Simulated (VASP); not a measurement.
# What LDA and r²SCAN cost for LaZr2O6

The system is a crystal of composition LaZr2O6. A relaxation of cell and atoms at the r²SCAN level (9 atoms, 5×5×5 k mesh) took 46 min in VASP, with 1 MPI rank on an Intel Xeon.

Starting cell: 9 atoms, space group Fm-3m, edges of 5.890 Å, angles of 60°, 16.05 Å³ per atom. Relaxations of cell and atoms, run with VASP 6.6.1. Settings: no spin polarisation.
- LDA (plane waves to 600 eV with PAW (La, O, Zr_sv); 4×4×4 mesh): 4.6 min with 1 MPI rank on an Intel Xeon; relaxed volume 14.99 Å³/atom, no gap
- PBEsol-D3(BJ) (plane waves to 600 eV with PAW (La, O, Zr_sv); 6×6×6 mesh): 6.6 min with 1 MPI rank on an AMD EPYC (Zen 5); relaxed volume 15.12 Å³/atom, no gap
- r²SCAN (plane waves to 660 eV with PAW (La, O, Zr_sv); 5×5×5 mesh): 46 min with 1 MPI rank on an Intel Xeon; relaxed volume 15.50 Å³/atom, no gap

No ratio to LDA is drawn for r²SCAN, since the runs differ in settings. The time of r²SCAN includes a first relaxation with PBE, which took 4.1 min.

Each step of the r²SCAN run was launched with `mpirun -np 1 vasp_std > vasp.out`.

Times are wall-clock times, each measured once on a host shared with other jobs, which makes it rough. Results belong to these settings; their convergence is not shown here.
